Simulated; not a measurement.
# Li8HfO6 at 2 levels of theory: results, times and hardware

The system is a periodic cell of composition Li8HfO6. A run at the r²SCAN level (30 atoms, 5×5×2 k mesh) finished in 60 s, on 1 thread of an Intel Xeon 6975P-C (Granite Rapids).

Cell: 30 atoms, space group P6_3cm, edges of 5.723, 5.723 and 10.911 Å, angles of 90°, 90° and 120°, 10.32 Å³ per atom. Single points with forces, stress, populations and field gradients, run with an electronic-structure code. Settings: a 5×5×2 k mesh; no spin polarisation. Hardware for each run: 1 thread of an Intel Xeon 6975P-C (Granite Rapids).

| Method | Basis | Gap (eV) | Pressure (GPa) | Largest force (eV/Å) | Wall time | Notes |
| --- | --- | --- | --- | --- | --- | --- |
| PBE | PAW, 420 eV | 3.95 | −0.6 | 0.091 | 31 s |  |
| r²SCAN | PAW, 500 eV | 4.51 | −3.4 | 0.216 | 60 s | also fields on a grid |

No ratio is drawn from the two times, since the runs differ in settings.

The r²SCAN run was launched with `dft run input.yaml --threads 1 --pin off --max-ram 2560MiB --backend cpu --events-out ev --progress --plain --runs-dir out`.

Times are wall-clock times, each measured once on a host shared with other jobs, which makes it rough. The program was a development build of December 2026, and later builds may differ in speed. Gaps are read on the k mesh, which can miss the band edges. The results hold for the settings shown, and need not be converged.
